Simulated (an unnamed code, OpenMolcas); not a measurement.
C9H12 at 13 levels of theory: results, times and hardware

C9H12 (SMILES Cc1cc(C)cc(C)c1) has 21 atoms, and is taken here as neutral and with spin multiplicity 1. A run at the CCSD(T)/def2-TZVPP level (447 basis functions) needed 34 s in the unnamed code, on one NVIDIA H100 GPU and 2 threads of an AMD EPYC 7R13 (Zen 3).

Neighbour distances: C–C 1.39 to 1.50 Å, C–H 1.09 Å. Single points, computed with the unnamed code. Each one ran with one NVIDIA H100 GPU and 2 threads of an AMD EPYC 7R13 (Zen 3).

Method     Basis                       Energy (hartree)  Correlation energy (hartree)  HOMO–LUMO gap (eV)  Dipole (D)  Wall time  Notes
LDA        def2-TZVPP (447 functions)  −347.05143        –                             4.80                –           2.4 s
BLYP-D4    def2-TZVPP (447 functions)  −350.18765        –                             4.82                –           2.7 s
B97M-V     def2-TZVPP (447 functions)  −350.34809        –                             5.23                –           5.5 s
r²SCAN-D4  def2-TZVPP (447 functions)  −350.11705        –                             5.20                0.04        3.7 s      also forces
HSE06-D4   def2-TZVPP (447 functions)  −349.89011        –                             5.95                –           2.6 s
PBE0-D4    def2-TZVPP (447 functions)  −349.91241        –                             6.71                –           3.5 s
ωB97X-V    def2-TZVPP (447 functions)  −350.22486        –                             10.91               –           3.2 s
PBE-QIDH   def2-TZVPP (447 functions)  −349.84216        –                             –                   –           3.2 s      9 frozen orbitals
MP2        def2-QZVPP (873 functions)  −349.52147        −1.56810                      –                   –           14 s       9 frozen orbitals
RPA@PBE    def2-TZVPP (447 functions)  −350.25217        −2.39080                      –                   –           7.0 s      9 frozen orbitals
CCSD(T)    def2-TZVPP (447 functions)  −349.54121        −1.60279                      –                   –           34 s       9 frozen orbitals

No ratio to LDA/def2-TZVPP is drawn for the higher levels, because of different settings or a GPU on a shared host.

Another geometry was used too. Neighbour distances: C–C 1.39 to 1.50 Å, C–H 1.08 to 1.09 Å. Single points, computed with OpenMolcas 26.06. Each one ran with 1 thread of an Arm Neoverse V1.

Method  Basis                       Energy (hartree)  HOMO–LUMO gap (eV)  Dipole (D)  Notes
S12g    3-21G (105 functions)       −348.30374        5.22                0.06        also forces
B97-1   ANO-L-VDZP (186 functions)  −350.17248        6.43                0.05        RICD fitting

The CCSD(T)/def2-TZVPP run was launched with:
    dft run in.yaml --threads 2 --pin off --events-out ev --progress --plain --max-ram 22528MiB --backend cuda --devices 0, --max-vram 18GiB

Times are wall-clock times, each measured once on a host shared with other jobs, which makes it rough. Other jobs may have used the GPU too. The unnamed code was a development build of December 2026, and later builds may differ in speed. Unless noted, its times include a search for a lower state from other starts. The results hold for the settings shown, and need not be converged.
